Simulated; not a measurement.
Ta2H4O7: results and run times by method

Ta2H4O7 has 13 atoms, and is taken here as neutral and with spin multiplicity 1. A run at the RPA@PBE/def2-TZVP level (321 basis functions) finished in 35 s, on 4 threads of an Arm Neoverse N1, building on an earlier run. Every run below took under a minute.

Neighbour distances include: Ta–Ta 3.18 Å, Ta–O 1.74 to 2.61 Å, O–O 1.49 Å, Ta–H 1.79 Å. Single points, run with an electronic-structure code. Settings: def2-TZVP (321 functions); no search from other starts; core potential; started from an earlier run. Hardware for each run: 4 threads of an Arm Neoverse N1.

Method     Energy (hartree)  Correlation energy (hartree)  HOMO–LUMO gap (eV)  Dipole (D)  Wall time  Notes
PBE-D4     −643.13566        –                             4.16                –           9.0 s
r²SCAN-D4  −643.40624        –                             4.71                3.94        21 s       also forces
HSE06-D4   −642.96516        –                             5.86                –           18 s
PBE0-D4    −642.98995        –                             6.64                –           18 s
ωB97M-V    −643.25381        –                             11.01               –           46 s
MP2        −642.07098        −2.43322                      –                   –           21 s       7 frozen orbitals
RPA@PBE    −642.97921        −3.51984                      –                   –           35 s       7 frozen orbitals

No ratio to PBE-D4 is drawn for the higher levels, because of different settings or a start from an earlier run.

The RPA@PBE run was launched with:
    dft run in.yaml --threads 4 --pin off --events-out ev --progress --plain --max-ram 4787MiB

Times are wall-clock times, each measured once on a shared host, where other jobs can slow it. The times of the program are those of a development build of December 2026. Results belong to these settings; their convergence is not shown here.
